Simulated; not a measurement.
# The cost of calculations on CClLi2Si

CClLi2Si (SMILES [Li][Si]=[C+][Li-][Cl]) has 5 atoms, and is taken here as neutral and with spin multiplicity 2. A run at the r²SCAN-D4/def2-SVP level (68 basis functions) finished in 11 s, on 1 thread of an Intel Xeon Platinum 8259CL (Cascade Lake).

Neighbour distances: Si–C 1.73 Å, Li–Cl 2.03 Å, Li–Si 2.46 Å, Li–C 2.06 Å. Single points, computed with an electronic-structure code. Settings: unrestricted. Each run used 1 thread of an Intel Xeon Platinum 8259CL (Cascade Lake).
- r²SCAN-D4 (def2-SVP, 68 functions; no search from other starts): 11 s; energy −802.39357 hartree
- HF (STO-3G, 33 functions): 3.6 s; energy −792.20945 hartree

No ratio is drawn from the two times, since the runs differ in settings. ⟨S²⟩ of the unrestricted determinant reaches 1.42, against 0.75 for a pure spin state.

The r²SCAN-D4/def2-SVP run was launched with `dft run input.yaml --threads 1 --pin off --max-ram 2610MiB --events-out events.jsonl --progress --plain --runs-dir runs`.

Times are wall-clock times, each measured once on a shared host, where other jobs can slow it. The times of the program are those of a development build of December 2026. Unless noted, its times include a search for a lower state from other starts. Results belong to these settings; their convergence is not shown here.
